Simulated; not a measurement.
What r²SCAN and CCSD(T) cost for C4H8O2SSi

C4H8O2SSi (SMILES CO[SiH]1SCC1C=O) has 16 atoms, and is taken here as neutral and with spin multiplicity 1. A run at the CCSD(T)/def2-SVP level (160 basis functions) finished in 55 s, on 4 threads of an Arm Neoverse V1. Every run below took under a minute.

Neighbour distances include: Si–S 2.16 Å, C–S 1.88 Å, Si–O 1.67 Å, Si–C 1.91 Å. Single points, run with an electronic-structure code. Each one ran with 4 threads of an Arm Neoverse V1.

Method   Basis                       Energy (hartree)  Correlation energy (hartree)  Wall time  Notes
MP2      def2-TZVPP (382 functions)  −993.92295        −1.41859                      14 s       16 frozen orbitals
CCSD(T)  def2-SVP (160 functions)    −993.13808        −1.23769                      55 s       16 frozen orbitals

No cost ratio is given, since the runs differ in settings.

Another geometry was used too. Neighbour distances include: Si–S 2.13 Å, C–S 1.85 Å, Si–O 1.60 Å, Si–C 1.93 Å. Single point, computed with an electronic-structure code. Settings: def2-SVP (160 functions); no search from other starts. r²SCAN-D4 took 2.5 s on 4 threads of an Arm Neoverse V1. Result: energy −994.73834 hartree.

The CCSD(T)/def2-SVP run was launched with:
    dft run input.yaml --threads 4 --pin off --max-ram 7830MiB --events-out events.jsonl --progress --plain --runs-dir runs

Times are wall-clock times, each measured once on a host shared with other jobs, which makes it rough. The program was a development build of December 2026, and later builds may differ in speed. Unless noted, its times include a search for a lower state from other starts. The results hold for the settings shown, and need not be converged.
